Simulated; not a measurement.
# How long does HSE06 take for Ba7F14?

The system is a slab of composition Ba7F14. A run at the HSE06 level (21 atoms, 4×4×1 k mesh) finished in 8.8 min, on 4 threads of an AMD EPYC 7R43 (Zen 3).

Cell: 21 atoms, edges of 4.416, 6.246 and 27.249 Å, angles of 90°. Single points, run with an electronic-structure code. Settings: plane waves to 420 eV with PAW (an earlier set); no spin polarisation. Hardware for each run: 4 threads of an AMD EPYC 7R43 (Zen 3).

| Method | k mesh | Gap (eV) | Wall time | Notes |
| --- | --- | --- | --- | --- |
| PBE | 10×8×1 | 5.55 | 1.7 min | also forces |
| HSE06 | 4×4×1 | 7.22 | 8.8 min | also fields on a grid |

No cost ratio is given, since the runs differ in settings.

Another structure of this composition, at the start: 21 atoms, edges of 4.358, 6.163 and 27.074 Å, angles of 90°. Relaxation of the atoms, run with an electronic-structure code. Settings: plane waves to 500 eV with PAW (an earlier set); a 5×4×1 k mesh; no spin polarisation. r²SCAN+rVV10 took 13 min on 4 threads of an Intel Xeon at 2.5 GHz (Skylake/Cascade Lake). Result: gap 6.33 eV.

The HSE06 run was launched with `dft run input.yaml --threads 4 --pin off --max-ram 12288MiB --backend cpu --events-out ev --progress --plain --runs-dir out`.

Times are wall-clock times, each measured once on a shared host, where other jobs can slow it. The program was a development build of December 2026, and later builds may differ in speed. Gaps lie between the cell's highest filled and lowest empty level on the k mesh. The results hold for the settings shown, and need not be converged.
